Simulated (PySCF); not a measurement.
# How long does G₀W₀@PBE0 take for CH4Se?

The system is CH4Se in a periodic box. A run at the G₀W₀@PBE0 level (6 atoms, 1×1×1 k mesh) needed 35 s in PySCF, on 2 threads of an Intel Xeon at 2.7 GHz, building on an earlier run. Every run below took under a minute.

Cell: 6 atoms, edges of 12.000 Å, angles of 90°. Single points, computed with PySCF 2.14.0. Settings: Gaussian basis pob-tzvp-rev2 (all-electron); a 1×1×1 k mesh; no spin polarisation; integrals read from an earlier run. Each one ran with 2 threads of an Intel Xeon at 2.7 GHz.
- RPA@PBE (10 frozen bands; time includes a second solve with a finite-size correction): 33 s; correlation energy −2.987 eV/atom
- G₀W₀@PBE0 (10 frozen bands): 35 s; gap 11.69 eV

No ratio is drawn from the two times, because of a start from an earlier run. The 11.69 eV of G₀W₀@PBE0 is a quasiparticle gap; its starting point has 7.12 eV.

The G₀W₀@PBE0 run was launched with `OMP_NUM_THREADS=2 python -u run.py > log`.

Each time is the wall time of a single run on a host shared with other jobs, which makes it rough. Gaps lie between the cell's highest filled and lowest empty level on the k mesh. Results belong to these settings; their convergence is not shown here.
